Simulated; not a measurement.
What PBE and CCSD(T) cost for C2H8B4

C2H8B4 has 14 atoms, and is taken here as neutral and with spin multiplicity 1. A run at the CCSD(T)/def2-TZVP level (234 basis functions) finished in 5.3 min, on 4 threads of an Arm Neoverse V1, building on an earlier run.

Neighbour distances include: C–C 1.43 Å, B–C 1.53 to 1.74 Å, B–B 1.74 to 1.79 Å, C–H 1.10 Å. Single points, computed with an electronic-structure code. Settings: no search from other starts. Hardware for each run: 4 threads of an Arm Neoverse V1.

Method     Basis                      Energy (hartree)  Correlation energy (hartree)  HOMO–LUMO gap (eV)  Wall time  Notes
PBE-D4     def2-TZVP (234 functions)  −180.21882        –                             5.21                2.3 s      started from an earlier run
r²SCAN-D4  def2-TZVP (234 functions)  −180.37536        –                             5.60                4.4 s      started from an earlier run
HF         6-31G (70 functions)       −178.98723        –                             13.25               0.35 s
HSE06-D4   def2-TZVP (234 functions)  −180.24704        –                             6.41                3.2 s      started from an earlier run
PBE0-D4    def2-TZVP (234 functions)  −180.26101        –                             7.19                2.9 s      started from an earlier run
ωB97X-V    def2-TZVP (234 functions)  −180.44624        –                             11.52               8.0 s      started from an earlier run
RPA@PBE    def2-TZVP (234 functions)  −180.40299        −1.30283                      –                   6.0 s      6 frozen orbitals; started from an earlier run
CCSD(T)    def2-TZVP (234 functions)  −180.00767        −0.86100                      –                   5.3 min    6 frozen orbitals; started from an earlier run

No ratio to PBE-D4/def2-TZVP is drawn for the higher levels, because of a start from an earlier run.

The CCSD(T)/def2-TZVP run was launched with:
    dft run in.yaml --threads 4 --pin off --events-out ev --progress --plain --max-ram 4787MiB

Times are wall-clock times, each measured once on a host shared with other jobs, which makes it rough. The times of the program are those of a development build of December 2026. The results hold for the settings shown, and need not be converged.
